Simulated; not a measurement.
# The cost of calculations on C2H5FOSe

C2H5FOSe (SMILES C[Se]C(O)F) has 10 atoms, and is taken here as neutral and with spin multiplicity 1. A run at the CCSD(T)/def2-TZVPP level (242 basis functions) finished in 4.8 min, on 4 threads of an Arm Neoverse V2. Every run below took under five minutes.

Neighbour distances include: C–Se 1.94 to 1.95 Å, C–F 1.37 Å, C–O 1.37 Å, O–H 0.96 Å. Single points, run with an electronic-structure code. Hardware for each run: 4 threads of an Arm Neoverse V2.

| Method | Basis | Energy (hartree) | Correlation energy (hartree) | HOMO–LUMO gap (eV) | Dipole (D) | Wall time | Notes |
| --- | --- | --- | --- | --- | --- | --- | --- |
| PBE-D4 | def2-TZVPP (242 functions) | −2655.31043 | – | 4.42 | 2.96 | 3.2 s | also forces |
| r²SCAN-D4 | def2-TZVPP (242 functions) | −2655.80664 | – | 4.93 | 3.11 | 6.0 s | also forces |
| PBE0-D4 | def2-TZVPP (242 functions) | −2655.39378 | – | 6.52 | – | 6.5 s |  |
| ωB97M-V | def2-TZVPP (242 functions) | −2655.71899 | – | 10.58 | 3.06 | 13 s | also forces |
| ωB97X-V | def2-TZVPP (242 functions) | −2655.63952 | – | 10.96 | – | 8.5 s |  |
| B2PLYP | def2-TZVPP (242 functions) | −2655.38732 | – | – | – | 7.5 s | 13 frozen orbitals |
| MP2 | def2-QZVPP (467 functions) | −2654.42130 | −1.47761 | – | – | 36 s | 13 frozen orbitals |
| CCSD(T) | def2-TZVPP (242 functions) | −2654.05955 | −1.17475 | – | – | 4.8 min | 13 frozen orbitals |

On like hardware and at like settings, r²SCAN-D4/def2-TZVPP took about 1.9 times as long as PBE-D4/def2-TZVPP, and ωB97M-V/def2-TZVPP about 4.1 times. No ratio to PBE-D4/def2-TZVPP is drawn for the other higher levels, since the runs differ in settings.

The CCSD(T)/def2-TZVPP run was launched with `dft run in.yaml --threads 4 --pin off --events-out ev --progress --plain --max-ram 10444MiB`.

Times are wall-clock times, each measured once on a shared host, where other jobs can slow it. The program was a development build of December 2026, and later builds may differ in speed. Unless noted, its times include a search for a lower state from other starts. The results hold for the settings shown, and need not be converged.
